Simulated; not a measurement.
Timings for Ti3MoTl3: PBE and r²SCAN

The system is a crystal of composition Ti3MoTl3. A run at the r²SCAN level (7 atoms, 6×6×10 k mesh) finished in 22 s, on 1 thread of an AMD EPYC 9R45 (Zen 5). Every run below took under five minutes.

Cell: 7 atoms, space group P-62m, edges of 7.353, 7.353 and 3.356 Å, angles of 90°, 90° and 120°, 22.44 Å³ per atom. Single points with forces and stress, run with an electronic-structure code. Settings: a 6×6×10 k mesh; no spin polarisation. Each one ran with 1 thread of an AMD EPYC 9R45 (Zen 5).

Method  Basis        Gap (eV)  Pressure (GPa)  Largest force (eV/Å)  Wall time  Notes
PBE     PAW, 420 eV  none      0.0             0.000                 86 s       also bands on a path, DOS, Bader charges, populations and fields on a grid
r²SCAN  PAW, 500 eV  none      −1.9            0.076                 22 s

No ratio is drawn from the two times, since the runs differ in settings.

The r²SCAN run was launched with:
    dft run input.yaml --threads 1 --pin off --max-ram 2560MiB --backend cpu --events-out ev --progress --plain --runs-dir out

Each time is the wall time of a single run on a host shared with other jobs, which makes it rough. The times of the program are those of a development build of December 2026. Results belong to these settings; their convergence is not shown here.
